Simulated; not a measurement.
# What HF and r²SCAN cost for InGaNHF2

InGaNHF2 has 6 atoms, and is taken here as neutral and with spin multiplicity 1. A run at the r²SCAN-D4/def2-SVP level (105 basis functions) needed 0.93 s, on 2 threads of an Intel Xeon 6975P-C (Granite Rapids).

Neighbour distances include: In–Ga 3.18 Å, In–F 2.03 Å, Ga–F 1.75 Å, Ga–N 1.76 Å. Single points, computed with an electronic-structure code. Hardware for each run: 2 threads of an Intel Xeon 6975P-C (Granite Rapids).

| Method | Basis | Energy (hartree) | HOMO–LUMO gap (eV) | Wall time | Notes |
| --- | --- | --- | --- | --- | --- |
| r²SCAN-D4 | def2-SVP (105 functions) | −2369.56165 | 2.69 | 0.93 s | no search from other starts; core potential |
| HF | STO-3G (61 functions) | −7834.05668 | – | 0.62 s |  |

No ratio is drawn from the two times, since the runs differ in settings.

The r²SCAN-D4/def2-SVP run was launched with `dft run input.yaml --threads 2 --pin off --max-ram 4350MiB --events-out events.jsonl --progress --plain --runs-dir runs`.

Each time is the wall time of a single run on a shared host, where other jobs can slow it. The program was a development build of December 2026, and later builds may differ in speed. Unless noted, its times include a search for a lower state from other starts. The results hold for the settings shown, and need not be converged.
